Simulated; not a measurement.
# What HF and r²SCAN cost for CH2I2

CH2I2 (SMILES I[CH-][IH+]) has 5 atoms, and is taken here as neutral and with spin multiplicity 1. A run at the r²SCAN-D4/def2-SVP level (76 basis functions) finished in 2.0 s, on 1 thread of an Arm Neoverse V2. Every run below took under ten seconds.

Neighbour distances: C–I 2.15 to 2.17 Å, I–H 1.63 Å, C–H 1.10 Å. Single points, run with an electronic-structure code. Each run used 1 thread of an Arm Neoverse V2.
- r²SCAN-D4 (def2-SVP, 76 functions; no search from other starts; core potential): 2.0 s; energy −634.74108 hartree
- HF (STO-3G, 61 functions): 1.1 s; energy −13739.73778 hartree

No cost ratio is given, since the runs differ in settings.

The r²SCAN-D4/def2-SVP run was launched with `dft run input.yaml --threads 1 --pin off --max-ram 2610MiB --events-out events.jsonl --progress --plain --runs-dir runs`.

Each time is the wall time of a single run on a host shared with other jobs, which makes it rough. The program was a development build of December 2026, and later builds may differ in speed. Unless noted, its times include a search for a lower state from other starts. The results hold for the settings shown, and need not be converged.
